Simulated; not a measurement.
CHBF2Ge at 2 levels of theory: results, times and hardware

CHBF2Ge (SMILES B=[C](F)[Ge][F]) has 6 atoms, and is taken here as neutral and with spin multiplicity 1. A run at the r²SCAN-D4/def2-SVP level (93 basis functions) took 2.5 s, on 1 thread of an Arm Neoverse V1. Every run below took under ten seconds.

Neighbour distances include: Ge–F 1.82 Å, Ge–C 2.03 Å, C–F 1.38 Å, B–C 1.37 Å. Single points, computed with an electronic-structure code. Each run used 1 thread of an Arm Neoverse V1.

Method     Basis                    Energy (hartree)  Wall time  Notes
r²SCAN-D4  def2-SVP (93 functions)  −2339.58018       2.5 s      no search from other starts
HF         STO-3G (39 functions)    −2310.04995       0.30 s

No cost ratio is given, since the runs differ in settings.

The r²SCAN-D4/def2-SVP run was launched with:
    dft run input.yaml --threads 1 --pin off --max-ram 2610MiB --events-out events.jsonl --progress --plain --runs-dir runs

Times are wall-clock times, each measured once on a host shared with other jobs, which makes it rough. The program was a development build of December 2026, and later builds may differ in speed. Unless noted, its times include a search for a lower state from other starts. Results belong to these settings; their convergence is not shown here.
